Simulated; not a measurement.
# What MP2 and CCSD(T) cost for BSnSiH2Cl

BSnSiH2Cl (SMILES Cl[Si]1[BH][SnH+]1) has 6 atoms, and is taken here with a charge of +1 and with spin multiplicity 2. A run at the CCSD(T)/def2-SVP level (86 basis functions) finished in 17 s, on 2 threads of an Intel Xeon Platinum 8259CL (Cascade Lake). Every run below took under a minute.

Neighbour distances include: Sn–Si 2.55 Å, B–Sn 2.31 Å, Si–Cl 2.02 Å, B–Si 1.95 Å. Single points, run with an electronic-structure code. Settings: unrestricted; core potential. Each run used 2 threads of an Intel Xeon Platinum 8259CL (Cascade Lake).

| Method | Basis | Energy (hartree) | Correlation energy (hartree) | Wall time | Notes |
| --- | --- | --- | --- | --- | --- |
| MP2 | def2-TZVPP (193 functions) | −988.02382 | −0.67768 | 18 s | 15 frozen orbitals |
| CCSD(T) | def2-SVP (86 functions) | −987.49047 | −0.44605 | 17 s | 15 frozen orbitals |

No cost ratio is given, since the runs differ in settings.

The CCSD(T)/def2-SVP run was launched with `dft run input.yaml --threads 2 --pin off --max-ram 4350MiB --events-out events.jsonl --progress --plain --runs-dir runs`.

Each time is the wall time of a single run on a host shared with other jobs, which makes it rough. The program was a development build of December 2026, and later builds may differ in speed. Unless noted, its times include a search for a lower state from other starts. The results hold for the settings shown, and need not be converged.
